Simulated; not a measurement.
Ge3H6O9: results and run times by method

Ge3H6O9 has 18 atoms, and is taken here with a charge of +1 and with spin multiplicity 2. A run at the PBE0-D4/def2-SVP level (252 basis functions) took 51 s, on 4 threads of an Intel Xeon at 2.5 GHz, building on an earlier run. Every run below took under a minute.

Neighbour distances: Ge–Ge 2.98 Å, Ge–O 1.64 to 2.26 Å, O–O 1.44 to 1.48 Å, O–H 0.98 to 1.03 Å. Single points, computed with an electronic-structure code. Settings: def2-SVP (252 functions); unrestricted; no search from other starts; started from an earlier run. Each one ran with 4 threads of an Intel Xeon at 2.5 GHz.

Method   Energy (hartree)  Wall time
PBE-D4   −6908.43342       21 s
PBE0-D4  −6908.52129       51 s

No cost ratio is given, because of a start from an earlier run.

The PBE0-D4 run was launched with:
    dft run in.yaml --threads 4 --pin off --events-out ev --progress --plain --max-ram 6963MiB

Times are wall-clock times, each measured once on a shared host, where other jobs can slow it. The program was a development build of December 2026, and later builds may differ in speed. The results hold for the settings shown, and need not be converged.
